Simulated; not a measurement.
# How long does CCSD(T) take for C6H8Ge?

C6H8Ge has 15 atoms, and is taken here with a charge of +1 and with spin multiplicity 2. A run at the CCSD(T)/def2-SVP level (156 basis functions) took 12 s, on one NVIDIA H100 GPU and 2 threads of an AMD EPYC 7R13 (Zen 3), building on an earlier run. Every run below took under a minute.

Neighbour distances: Ge–C 1.91 to 1.94 Å, C–C 1.22 Å, C–H 1.08 to 1.10 Å. Single points, run with an electronic-structure code. Settings: unrestricted; no search from other starts. Each one ran with one NVIDIA H100 GPU and 2 threads of an AMD EPYC 7R13 (Zen 3).
- PBE-D4 (def2-TZVP, 282 functions; started from an earlier run): 11 s; energy −2309.46972 hartree
- PBE0-D4 (def2-TZVP, 282 functions): 21 s; energy −2309.53270 hartree
- ωB97M-V (def2-TZVP, 282 functions; started from an earlier run): 12 s; energy −2309.84332 hartree
- CCSD(T) (def2-SVP, 156 functions; 15 frozen orbitals; started from an earlier run): 12 s; energy −2307.43119 hartree, correlation energy −1.06819 hartree

No ratio to PBE-D4/def2-TZVP is drawn for PBE0-D4/def2-TZVP, ωB97M-V/def2-TZVP or CCSD(T)/def2-SVP, because of different settings or a start from an earlier run. The T1 diagnostic reaches 0.057, so coupled cluster is less dependable here than usual.

The CCSD(T)/def2-SVP run was launched with `dft run in.yaml --threads 2 --pin off --events-out ev --progress --plain --max-ram 32768MiB --backend cuda --devices 0, --max-vram 18GiB`.

Times are wall-clock times, each measured once on a shared host, where other jobs can slow it. Other jobs may have used the GPU too. The times of the program are those of a development build of December 2026. Results belong to these settings; their convergence is not shown here.
